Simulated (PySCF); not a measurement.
# C5H6Cl2Si at 2 levels of theory: results, times and hardware

C5H6Cl2Si (SMILES ClC(Cl)C1=CC=C[SiH2]1) has 14 atoms, and is taken here as neutral and with spin multiplicity 1. An NMR calculation at the PBE0/pcSseg-1 level (187 basis functions) took 27 s in PySCF, on 1 thread of an Intel Xeon 6975P-C (Granite Rapids). Every run below took under a minute.

Neighbour distances include: C–Cl 1.79 Å, Si–C 1.88 to 1.89 Å, C–C 1.35 to 1.48 Å, Si–H 1.49 Å. NMR calculations, computed with PySCF 2.14.0 (with in-house routines). Settings: pcSseg-1 (187 functions); density fitting. Each run used 1 thread of an Intel Xeon 6975P-C (Granite Rapids).

| Method | Mean C shielding (ppm) | Mean H shielding (ppm) | HOMO–LUMO gap (eV) | Wall time | Notes |
| --- | --- | --- | --- | --- | --- |
| PBE | 44.0 | 25.08 | 3.16 | 27 s |  |
| PBE0 | 47.9 | 25.20 | 5.05 | 27 s | also field gradients and fields on a grid |

No ratio is drawn from the two times, since the runs differ in settings.

Times are wall-clock times, each measured once on a host shared with other jobs, which makes it rough. The results hold for the settings shown, and need not be converged.
